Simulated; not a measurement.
# How long does CCSD(T) take for CH4ISi?

CH4ISi (SMILES [CH2-][SiH2]I) has 7 atoms, and is taken here with a charge of −1 and with spin multiplicity 1. A run at the CCSD(T)/def2-SVPD level (111 basis functions) took 15 s, on 2 threads of an Arm Neoverse V1. Every run below took under a minute.

Neighbour distances: Si–I 2.91 Å, Si–C 1.74 Å, Si–H 1.49 Å, C–H 1.10 Å. Single points, computed with an electronic-structure code. Settings: core potential. Each one ran with 2 threads of an Arm Neoverse V1.

| Method | Basis | Energy (hartree) | Correlation energy (hartree) | HOMO–LUMO gap (eV) | Wall time | Notes |
| --- | --- | --- | --- | --- | --- | --- |
| PBE0 | def2-TZVPD (175 functions) | −627.62726 | – | 4.35 | 5.7 s | also forces |
| MP2 | def2-TZVPPD (212 functions) | −626.65994 | −0.81622 | – | 6.3 s | 10 frozen orbitals |
| CCSD(T) | def2-SVPD (111 functions) | −626.14202 | −0.44999 | – | 15 s | 10 frozen orbitals |

No ratio to PBE0/def2-TZVPD is drawn for MP2/def2-TZVPPD or CCSD(T)/def2-SVPD, since the runs differ in settings.

Another geometry was used too. Neighbour distances: Si–I 2.75 Å, Si–C 1.78 Å, Si–H 1.47 Å, C–H 1.09 Å. Single point, computed with an electronic-structure code. Settings: def2-SVPD (111 functions); no search from other starts; core potential. r²SCAN-D4 took 2.2 s on 2 threads of an Arm Neoverse V1. Result: energy −627.70175 hartree.

The CCSD(T)/def2-SVPD run was launched with `dft run input.yaml --threads 2 --pin off --max-ram 4350MiB --events-out events.jsonl --progress --plain --runs-dir runs`.

Times are wall-clock times, each measured once on a host shared with other jobs, which makes it rough. The times of the program are those of a development build of December 2026. Unless noted, its times include a search for a lower state from other starts. Results belong to these settings; their convergence is not shown here.
